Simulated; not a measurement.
# Timings for LiAlPN2H: HF and r²SCAN

LiAlPN2H has 6 atoms, and is taken here as neutral and with spin multiplicity 1. A run at the r²SCAN-D4/def2-SVP level (78 basis functions) finished in 1.2 s, on 2 threads of an Intel Xeon at 2.6 GHz (Ice Lake). Every run below took under ten seconds.

Neighbour distances include: Al–P 2.36 Å, P–N 1.61 Å, Al–N 1.83 to 2.30 Å, N–N 1.37 Å. Single points, run with an electronic-structure code. Hardware for each run: 2 threads of an Intel Xeon at 2.6 GHz (Ice Lake).

| Method | Basis | Energy (hartree) | Wall time | Notes |
| --- | --- | --- | --- | --- |
| r²SCAN-D4 | def2-SVP (78 functions) | −701.00162 | 1.2 s | no search from other starts |
| HF | STO-3G (34 functions) | −691.29837 | 0.20 s |  |

No ratio is drawn from the two times, since the runs differ in settings.

The r²SCAN-D4/def2-SVP run was launched with `dft run input.yaml --threads 2 --pin off --max-ram 4350MiB --events-out events.jsonl --progress --plain --runs-dir runs`.

Each time is the wall time of a single run on a shared host, where other jobs can slow it. The times of the program are those of a development build of December 2026. Unless noted, its times include a search for a lower state from other starts. Results belong to these settings; their convergence is not shown here.
